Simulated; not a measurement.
# How long does r²SCAN take for C3H4F?

C3H4F (SMILES CC=[C-]F) has 8 atoms, and is taken here with a charge of −1 and with spin multiplicity 1. A run at the r²SCAN-D4/def2-SVPD level (115 basis functions) finished in 2.8 s, on 2 threads of an Arm Neoverse N1. Every run below took under ten seconds.

Neighbour distances: C–F 1.51 Å, C–C 1.34 to 1.52 Å, C–H 1.09 to 1.10 Å. Single points, computed with an electronic-structure code. Each run used 2 threads of an Arm Neoverse N1.
- r²SCAN-D4 (def2-SVPD, 115 functions; no search from other starts): 2.8 s; energy −216.23073 hartree
- HF (STO-3G, 24 functions): 0.16 s; energy −212.30467 hartree

No cost ratio is given, since the runs differ in settings.

The r²SCAN-D4/def2-SVPD run was launched with `dft run input.yaml --threads 2 --pin off --max-ram 4350MiB --events-out events.jsonl --progress --plain --runs-dir runs`.

Times are wall-clock times, each measured once on a host shared with other jobs, which makes it rough. The times of the program are those of a development build of December 2026. Unless noted, its times include a search for a lower state from other starts. The results hold for the settings shown, and need not be converged.
